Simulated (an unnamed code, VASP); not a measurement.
# What r²SCAN cost for Ba9

The system is a slab of composition Ba9. A run at the r²SCAN level (9 atoms, 8×8×1 k mesh) took 67 min in VASP, with 1 MPI rank on an Intel Xeon (Emerald Rapids).

Starting cell: 9 atoms, edges of 4.756, 4.756 and 39.024 Å, angles of 90°. Relaxation of the atoms, computed with the unnamed code. Settings: plane waves to 420 eV with PAW (an earlier set); a 9×9×1 k mesh; no spin polarisation; LDA. Result: no gap.

Another structure of this composition: 9 atoms, edges of 5.063, 5.063 and 40.252 Å, angles of 90°. Single point with forces and stress, run with VASP 6.6.1. Settings: plane waves to 440 eV with PAW (Ba_sv); an 8×8×1 k mesh; no spin polarisation. r²SCAN took 67 min with 1 MPI rank on an Intel Xeon (Emerald Rapids). Result: no gap, largest force 0.124 eV/Å.

The time of r²SCAN includes a first step with PBE, which took 19 min.

Each step of the r²SCAN run was launched with `mpirun -np 1 vasp_std > vasp.out`.

Each time is the wall time of a single run on a host shared with other jobs, which makes it rough. The results hold for the settings shown, and need not be converged.
